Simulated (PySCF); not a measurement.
C2H3O: results and run times by method

C2H3O (SMILES [CH]O[CH2+]) has 6 atoms, and is taken here with a charge of +1 and with spin multiplicity 1. A run at the PBE0-D3(BJ)/def2-TZVP level (111 basis functions) took 1.3 s in PySCF, on 1 thread of an Arm Neoverse V1. Every run below took under ten seconds.

Neighbour distances: C–O 1.24 to 1.26 Å, C–H 1.10 to 1.11 Å. Single points, computed with PySCF 2.14.0 (with in-house routines). Settings: def2-TZVP (111 functions); density fitting. Each one ran with 1 thread of an Arm Neoverse V1.

Method        Energy (hartree)  HOMO–LUMO gap (eV)  Wall time
PBE0-D3(BJ)   −152.63653        4.83                1.3 s
ωB97X-D3(BJ)  −152.85031        9.10                1.4 s

No ratio is drawn from the two times, because of a very short run.

Times are wall-clock times, each measured once on a host shared with other jobs, which makes it rough. The results hold for the settings shown, and need not be converged.
